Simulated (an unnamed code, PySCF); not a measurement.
# Timings for C5H3FN2: r²SCAN, CCSD(T) and more

C5H3FN2 (SMILES N#Cc1c[nH]c(F)c1) has 11 atoms, and is taken here as neutral and with spin multiplicity 1. A run at the CCSD(T)/def2-SVP level (127 basis functions) finished in 30 s in the unnamed code, on 2 threads of an Intel Xeon at 2.7 GHz.

Neighbour distances include: C–F 1.32 Å, C–N 1.16 to 1.37 Å, C–C 1.37 to 1.44 Å, N–H 1.01 Å. Single points, run with the unnamed code. Each run used 2 threads of an Intel Xeon at 2.7 GHz.
- MP2 (def2-TZVPP, 290 functions; 8 frozen orbitals): 17 s; energy −400.95119 hartree, correlation energy −1.40524 hartree
- CCSD(T) (def2-SVP, 127 functions; 8 frozen orbitals): 30 s; energy −400.29236 hartree, correlation energy −1.20822 hartree

No ratio is drawn from the two times, since the runs differ in settings.

Another geometry was used too. Neighbour distances include: C–F 1.33 Å, C–N 1.15 to 1.36 Å, C–C 1.36 to 1.43 Å, N–H 1.01 Å. NMR calculation with field gradients and fields on a grid, run with PySCF 2.14.0 (with in-house routines). Settings: pcJ-1 (246 functions); density fitting; ωB97X-D. Result: mean C shielding 67.0 ppm, mean H shielding 25.06 ppm, HOMO–LUMO gap 9.99 eV.

Neighbour distances include: C–F 1.33 Å, C–N 1.15 to 1.36 Å, C–C 1.36 to 1.43 Å, N–H 1.01 Å. Single point, run with the unnamed code. Settings: def2-SVP (127 functions); no search from other starts. r²SCAN-D4 took 1.9 s on 2 threads of an Intel Xeon at 2.7 GHz. Result: energy −401.13815 hartree.

The CCSD(T)/def2-SVP run was launched with `dft run input.yaml --threads 2 --pin off --max-ram 4350MiB --events-out events.jsonl --progress --plain --runs-dir runs`.

Times are wall-clock times, each measured once on a shared host, where other jobs can slow it. The unnamed code was a development build of December 2026, and later builds may differ in speed. Unless noted, its times include a search for a lower state from other starts. Results belong to these settings; their convergence is not shown here.
